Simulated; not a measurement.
# What PBE0 and B3LYP cost for CH4AlFO

CH4AlFO (SMILES O[CH](F)[AlH2]) has 8 atoms, and is taken here as neutral and with spin multiplicity 1. A geometry optimisation at the B3LYP-D4/def2-SVP level (80 basis functions) needed 2.7 min, on 1 thread of an Arm Neoverse N1. Every run below took under five minutes.

Neighbour distances at the start include: Al–C 1.95 Å, C–F 1.35 Å, C–O 1.36 Å, Al–H 1.61 to 1.62 Å. Geometry optimisations, run with an electronic-structure code.

| Method | Basis | Energy (hartree) | Dipole (D) | Wall time | Hardware |
| --- | --- | --- | --- | --- | --- |
| B3LYP-D4 | def2-SVP (80 functions) | −457.76093 | 2.61 | 2.7 min | 1 thread, Arm Neoverse N1 |
| PBE0-D4 | 6-31G* (72 functions) | −457.62433 | 5.27 | 79 s | 1 thread, Arm Neoverse V1 |

No ratio is drawn from the two times, since the runs differ in hardware and settings.

The B3LYP-D4/def2-SVP run was launched with `dft run input.yaml --threads 1 --pin off --max-ram 2048MiB --backend cpu --events-out ev --progress --plain --runs-dir out`.

Each time is the wall time of a single run on a shared host, where other jobs can slow it. The times of the program are those of a development build of December 2026. Unless noted, its times include a search for a lower state from other starts. The results hold for the settings shown, and need not be converged.
